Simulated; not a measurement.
# CH2BN at 6 levels of theory: results, times and hardware

CH2BN has 5 atoms, and is taken here as neutral and with spin multiplicity 1. A run at the CCSD(T)/def2-TZVPP level (121 basis functions) finished in 4.1 s, on 2 threads of an Arm Neoverse V2. Every run below took under ten seconds.

Neighbour distances: B–N 1.36 Å, B–C 1.45 Å, N–H 1.01 Å. Single points, run with an electronic-structure code. Settings: def2-TZVPP (121 functions). Each one ran with 2 threads of an Arm Neoverse V2.

| Method | Energy (hartree) | Correlation energy (hartree) | HOMO–LUMO gap (eV) | Wall time | Notes |
| --- | --- | --- | --- | --- | --- |
| PBE-D4 | −118.61107 | – | – | 1.7 s |  |
| r²SCAN-D4 | −118.69082 | – | – | 3.1 s |  |
| B3LYP-D4 | −118.78363 | – | – | 0.90 s |  |
| PBE0-D4 | −118.61715 | – | 2.48 | 0.85 s |  |
| ωB97M-V | −118.72812 | – | – | 6.5 s |  |
| CCSD(T) | −118.51126 | −0.46553 | – | 4.1 s | 3 frozen orbitals |

With matching settings and hardware, r²SCAN-D4 took about 1.8 times as long as PBE-D4, ωB97M-V about 3.8 times and CCSD(T) about 2.4 times. No ratio to PBE-D4 is drawn for B3LYP-D4 or PBE0-D4, because of a very short run.

The CCSD(T) run was launched with `dft run in.yaml --threads 2 --pin off --events-out ev --progress --plain --max-ram 4352MiB`.

Each time is the wall time of a single run on a shared host, where other jobs can slow it. The times of the program are those of a development build of December 2026. Unless noted, its times include a search for a lower state from other starts. Results belong to these settings; their convergence is not shown here.
